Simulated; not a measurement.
# What PBE and r²SCAN cost for Cs7O

The system is a periodic cell of composition Cs7O. A relaxation of cell and atoms at the r²SCAN level (24 atoms, 3×3×4 k mesh) finished in 7.1 min, on 6 threads of an AMD EPYC 9R45 (Zen 5).

Starting cell: 24 atoms, space group P-6m2, edges of 16.244, 16.244 and 9.145 Å, angles of 90°, 90° and 120°, 87.07 Å³ per atom. Relaxation of cell and atoms, run with an electronic-structure code. Settings: plane waves to 500 eV with PAW (an earlier set); a 3×3×4 k mesh; no spin polarisation. r²SCAN took 7.1 min on 6 threads of an AMD EPYC 9R45 (Zen 5). Result: relaxed volume 93.88 Å³/atom, no gap.

Starting cell: 24 atoms, space group P-6m2, edges of 16.684, 16.684 and 9.322 Å, angles of 90°, 90° and 120°, 93.63 Å³ per atom. Relaxation of cell and atoms, computed with an electronic-structure code. Settings: plane waves to 420 eV with PAW; a 3×3×4 k mesh; no spin polarisation. PBE took 14 min on 4 threads of an Arm Neoverse V2. Result: relaxed volume 91.22 Å³/atom, no gap.

The r²SCAN run was launched with `dft run input.yaml --threads 6 --pin off --max-ram 14336MiB --backend cpu --events-out ev --progress --plain --runs-dir out`.

Times are wall-clock times, each measured once on a host shared with other jobs, which makes it rough. The program was a development build of December 2026, and later builds may differ in speed. The results hold for the settings shown, and need not be converged.
